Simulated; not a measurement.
# The cost of calculations on Cu16Si

The system is a supercell of composition Cu16Si. A run at the r²SCAN level (17 atoms, 4×4×4 k mesh) took 26 s, on 8 threads of an Intel Xeon 6975P-C (Granite Rapids).

Cell: 17 atoms, edges of 6.288 Å, angles of 109.5°, 11.26 Å³ per atom. Single points with forces, run with an electronic-structure code. Settings: a 4×4×4 k mesh; no spin polarisation. Each one ran with 8 threads of an Intel Xeon 6975P-C (Granite Rapids).

| Method | Basis | Gap (eV) | Largest force (eV/Å) | Wall time |
| --- | --- | --- | --- | --- |
| LDA | PAW (an earlier set), 420 eV | none | 0.124 | 11 s |
| PBEsol | PAW (an earlier set), 420 eV | none | 0.074 | 11 s |
| r²SCAN | PAW (an earlier set), 500 eV | none | 0.068 | 26 s |

No ratio to LDA is drawn for r²SCAN, since the runs differ in settings.

The r²SCAN run was launched with `dft run input.yaml --threads 8 --pin off --max-ram 18841MiB --backend cpu --events-out ev --progress --plain --runs-dir out`.

Each time is the wall time of a single run on a host shared with other jobs, which makes it rough. The times of the program are those of a development build of December 2026. The results hold for the settings shown, and need not be converged.
